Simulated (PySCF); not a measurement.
# Timings for C5H5O3: B97-2 and PBE0

C5H5O3 (SMILES COc1ccoc1[O-]) has 13 atoms, and is taken here with a charge of −1 and with spin multiplicity 1. A TDDFT calculation at the PBE0/def2-SVPD level (209 basis functions) finished in 26 s in PySCF, on 1 thread of an Intel Xeon Platinum 8375C (Ice Lake). Every run below took under a minute.

Neighbour distances: C–O 1.24 to 1.41 Å, C–C 1.36 to 1.41 Å, C–H 1.07 to 1.10 Å. TDDFT calculations with polarisability, run with PySCF 2.14.0 (with in-house routines). Settings: density fitting. Each run used 1 thread of an Intel Xeon Platinum 8375C (Ice Lake).

| Method | Basis | Lowest singlet excitation (eV) | HOMO–LUMO gap (eV) | Wall time | Notes |
| --- | --- | --- | --- | --- | --- |
| B97-2 | def2-SVP (137 functions) | 3.74 | 4.52 | 10 s | 1 singlet; Tamm–Dancoff |
| PBE0 | def2-SVPD (209 functions) | 2.65 | 3.49 | 26 s | 6 singlets and 2 triplets |

No cost ratio is given, since the runs differ in settings.

Times are wall-clock times, each measured once on a shared host, where other jobs can slow it. The results hold for the settings shown, and need not be converged.
